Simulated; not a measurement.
# What PBE and PBE0 cost for C2H6Cl2Zr

C2H6Cl2Zr has 11 atoms, and is taken here with a charge of −1 and with spin multiplicity 2. A run at the PBE0-D4/def2-TZVPD level (260 basis functions) needed 1.8 min, on 4 threads of an Arm Neoverse N1. Every run below took under five minutes.

Neighbour distances: Zr–Cl 2.36 Å, Zr–C 2.19 Å, C–H 1.11 Å. Single points, run with an electronic-structure code. Settings: def2-TZVPD (260 functions); unrestricted; no search from other starts; core potential. Hardware for each run: 4 threads of an Arm Neoverse N1.
- PBE-D4 (started from an earlier run): 29 s; energy −1047.03912 hartree
- BHLYP-D4 (started from an earlier run): 82 s; energy −1047.38230 hartree
- PBE0-D4: 1.8 min; energy −1047.10554 hartree

No ratio to PBE-D4 is drawn for BHLYP-D4 or PBE0-D4, because of different settings or a start from an earlier run. The highest filled level lies above zero in at least one run, where the extra charge is then held only by the finite basis.

The PBE0-D4 run was launched with `dft run in.yaml --threads 4 --pin off --events-out ev --progress --plain --max-ram 4787MiB`.

Each time is the wall time of a single run on a shared host, where other jobs can slow it. The times of the program are those of a development build of December 2026. Results belong to these settings; their convergence is not shown here.
